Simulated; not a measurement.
# The cost of calculations on ZrSn

The system is a crystal of composition ZrSn. A run at the r²SCAN-D3(BJ) level (4 atoms, 8×5×5 k mesh) needed 5.9 s, on 2 threads of an Intel Xeon 6975P-C (Granite Rapids). Every run below took under ten seconds.

Cell: 4 atoms, space group Pmmn, edges of 3.179, 5.760 and 5.204 Å, angles of 90°, 23.83 Å³ per atom. Single points with forces and stress, run with an electronic-structure code. Settings: an 8×5×5 k mesh; no spin polarisation.
- PBE (plane waves to 420 eV with PAW; also fields on a grid): 3.7 s on 2 threads of an Arm Neoverse V2; no gap, pressure −0.5 GPa, largest force 0.043 eV/Å
- RPBE (plane waves to 420 eV with PAW): 2.2 s on 2 threads of an Intel Xeon 6975P-C (Granite Rapids); no gap, pressure 1.5 GPa, largest force 0.032 eV/Å
- r²SCAN-D3(BJ) (plane waves to 500 eV with PAW; also fields on a grid): 5.9 s on 2 threads of an Intel Xeon 6975P-C (Granite Rapids); no gap, pressure −2.9 GPa, largest force 0.057 eV/Å

No ratio to PBE is drawn for r²SCAN-D3(BJ), since the runs differ in hardware and settings.

The r²SCAN-D3(BJ) run was launched with `dft run input.yaml --threads 2 --pin off --max-ram 5632MiB --backend cpu --events-out ev --progress --plain --runs-dir out`.

Times are wall-clock times, each measured once on a host shared with other jobs, which makes it rough. The program was a development build of December 2026, and later builds may differ in speed. Results belong to these settings; their convergence is not shown here.
